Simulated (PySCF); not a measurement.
# How long does PBE0 take for C2H4BrGeN?

C2H4BrGeN (SMILES N#C[CH2][GeH2][Br]) has 9 atoms, and is taken here as neutral and with spin multiplicity 1. A TDDFT calculation at the PBE0/def2-SVPD level (171 basis functions) needed 19 s in PySCF, on 1 thread of an Intel Xeon Platinum 8488C (Sapphire Rapids). Every run below took under a minute.

Neighbour distances include: Ge–Br 2.27 Å, Ge–C 2.00 Å, C–N 1.14 Å, C–C 1.43 Å. TDDFT calculations with polarisability, run with PySCF 2.14.0 (with in-house routines). Settings: def2-SVPD (171 functions); density fitting. Hardware for each run: 1 thread of an Intel Xeon Platinum 8488C (Sapphire Rapids).

| Method | Lowest singlet excitation (eV) | HOMO–LUMO gap (eV) | Wall time | Notes |
| --- | --- | --- | --- | --- |
| OPBE | 5.95 | 5.77 | 25 s | 3 singlets |
| PBE0 | 6.31 | 7.68 | 19 s | 3 singlets; Tamm–Dancoff |

No ratio is drawn from the two times, since the runs differ in settings.

Each time is the wall time of a single run on a shared host, where other jobs can slow it. The results hold for the settings shown, and need not be converged.
